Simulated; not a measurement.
# La3: results and run times by method

La3 has 3 atoms, and is taken here with a charge of +1 and with spin multiplicity 1. A run at the CCSD(T)/def2-TZVPP level (168 basis functions) needed 4.2 min, on 2 threads of an Arm Neoverse V1, building on an earlier run. Every run below took under five minutes.

Neighbour distances: La–La 3.25 to 3.61 Å. Single points, computed with an electronic-structure code. Settings: no search from other starts; core potential; started from an earlier run. Each run used 2 threads of an Arm Neoverse V1.

| Method | Basis | Energy (hartree) | Correlation energy (hartree) | HOMO–LUMO gap (eV) | Wall time | Notes |
| --- | --- | --- | --- | --- | --- | --- |
| BLYP-D4 | def2-TZVP (120 functions) | −94.33159 | – | – | 13 s |  |
| PBE-D4 | def2-TZVP (120 functions) | −94.47711 | – | – | 7.0 s | also forces |
| B97M-V | def2-TZVP (120 functions) | −94.41800 | – | 0.12 | 30 s |  |
| r²SCAN-D4 | def2-TZVP (120 functions) | −94.43527 | – | 0.20 | 15 s |  |
| B3LYP-D4 | def2-TZVP (120 functions) | −94.43912 | – | 1.02 | 13 s |  |
| LC-ωPBE | def2-TZVP (120 functions) | −94.38504 | – | 4.91 | 15 s |  |
| ωB97M-V | def2-TZVP (120 functions) | −94.11343 | – | 4.43 | 1.9 min |  |
| MP2 | def2-TZVP (120 functions) | −93.76965 | −0.66841 | – | 4.4 s | no frozen orbitals |
| CCSD(T) | def2-TZVPP (168 functions) | −93.91577 | −0.81173 | – | 4.2 min | no frozen orbitals |

No ratio to PBE-D4/def2-TZVP is drawn for the higher levels, since the runs differ in settings. The T1 diagnostic reaches 0.061, so coupled cluster is less dependable here than usual.

The CCSD(T)/def2-TZVPP run was launched with `dft run in.yaml --threads 2 --pin off --events-out ev --progress --plain --max-ram 4352MiB`.

Each time is the wall time of a single run on a shared host, where other jobs can slow it. The times of the program are those of a development build of December 2026. Results belong to these settings; their convergence is not shown here.
